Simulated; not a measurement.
# What HF and r²SCAN cost for InAlNH2Cl

InAlNH2Cl has 6 atoms, and is taken here as neutral and with spin multiplicity 1. A run at the r²SCAN-D4/def2-SVP level (86 basis functions) finished in 1.6 s, on 1 thread of an Intel Xeon 6975P-C (Granite Rapids). Every run below took under ten seconds.

Neighbour distances include: In–Cl 2.91 Å, In–Al 3.25 Å, In–N 2.28 Å, Al–Cl 2.09 Å. Single points, run with an electronic-structure code. Hardware for each run: 1 thread of an Intel Xeon 6975P-C (Granite Rapids).
- r²SCAN-D4 (def2-SVP, 86 functions; no search from other starts; core potential): 1.6 s; energy −948.56155 hartree, HOMO–LUMO gap 3.89 eV
- HF (STO-3G, 52 functions): 0.63 s; energy −6431.47668 hartree

No cost ratio is given, since the runs differ in settings.

The r²SCAN-D4/def2-SVP run was launched with `dft run input.yaml --threads 1 --pin off --max-ram 2610MiB --events-out events.jsonl --progress --plain --runs-dir runs`.

Each time is the wall time of a single run on a shared host, where other jobs can slow it. The times of the program are those of a development build of December 2026. Unless noted, its times include a search for a lower state from other starts. Results belong to these settings; their convergence is not shown here.
